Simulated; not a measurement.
# The cost of calculations on C3H9ErO3

C3H9ErO3 has 16 atoms, and is taken here with a charge of +1 and with spin multiplicity 1. A run at the B3LYP5/def2-mTZVPP level (246 basis functions) took 68 s, on 4 threads of an Arm Neoverse V1. Every run below took under five minutes.

Neighbour distances: Er–O 2.02 Å, C–O 1.39 Å, C–H 1.12 Å. Single points, computed with an electronic-structure code. Settings: core potential. Hardware for each run: 4 threads of an Arm Neoverse V1.

| Method | Basis | Energy (hartree) | Wall time | Notes |
| --- | --- | --- | --- | --- |
| B3LYP5 | def2-mTZVPP (246 functions) | −1360.34137 | 68 s |  |
| B97 | def2-mTZVP (228 functions) | −1360.53748 | 3.5 min | no search from other starts; also forces |

No ratio is drawn from the two times, since the runs differ in settings.

The B3LYP5/def2-mTZVPP run was launched with `dft run in.yaml --threads 4 --pin off --events-out ev --progress --plain --max-ram 6963MiB`.

Each time is the wall time of a single run on a shared host, where other jobs can slow it. The times of the program are those of a development build of December 2026. Unless noted, its times include a search for a lower state from other starts. The results hold for the settings shown, and need not be converged.
